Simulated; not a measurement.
# What HF and r²SCAN cost for AlSiPH7

AlSiPH7 has 10 atoms, and is taken here as neutral and with spin multiplicity 2. A run at the r²SCAN-D4/def2-SVP level (89 basis functions) needed 3.9 s, on 2 threads of an Intel Xeon Platinum 8259CL (Cascade Lake). Every run below took under ten seconds.

Neighbour distances: Si–P 2.21 Å, P–H 1.40 Å, Si–H 1.46 to 1.52 Å, Al–H 1.56 Å. No bond of normal length joins AlH3 and SiPH4, which come within 2.09 Å. Single points, run with an electronic-structure code. Settings: unrestricted. Each run used 2 threads of an Intel Xeon Platinum 8259CL (Cascade Lake).

| Method | Basis | Energy (hartree) | Wall time | Notes |
| --- | --- | --- | --- | --- |
| r²SCAN-D4 | def2-SVP (89 functions) | −877.04064 | 3.9 s | no search from other starts |
| HF | STO-3G (34 functions) | −865.53454 | 0.43 s |  |

No cost ratio is given, since the runs differ in settings.

The r²SCAN-D4/def2-SVP run was launched with `dft run input.yaml --threads 2 --pin off --max-ram 4350MiB --events-out events.jsonl --progress --plain --runs-dir runs`.

Times are wall-clock times, each measured once on a shared host, where other jobs can slow it. The times of the program are those of a development build of December 2026. Unless noted, its times include a search for a lower state from other starts. Results belong to these settings; their convergence is not shown here.
